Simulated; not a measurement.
# Timings for C2H2GaSn: HF and r²SCAN

C2H2GaSn has 6 atoms, and is taken here with a charge of +1 and with spin multiplicity 1. A run at the r²SCAN-D4/def2-SVP level (96 basis functions) finished in 3.3 s, on 1 thread of an Arm Neoverse V1. Every run below took under a minute.

Neighbour distances: Sn–C 2.22 Å, C–C 1.22 Å, Sn–H 1.97 Å, C–H 1.06 Å. No bond of normal length joins C2H2Sn and Ga, which come within 2.76 Å. Single points, run with an electronic-structure code. Hardware for each run: 1 thread of an Arm Neoverse V1.
- r²SCAN-D4 (def2-SVP, 96 functions; no search from other starts; core potential): 3.3 s; energy −2215.95230 hartree
- HF (STO-3G, 57 functions): 10 s; energy −7939.79743 hartree

No cost ratio is given, since the runs differ in settings.

The r²SCAN-D4/def2-SVP run was launched with `dft run input.yaml --threads 1 --pin off --max-ram 2610MiB --events-out events.jsonl --progress --plain --runs-dir runs`.

Times are wall-clock times, each measured once on a shared host, where other jobs can slow it. The program was a development build of December 2026, and later builds may differ in speed. Unless noted, its times include a search for a lower state from other starts. Results belong to these settings; their convergence is not shown here.
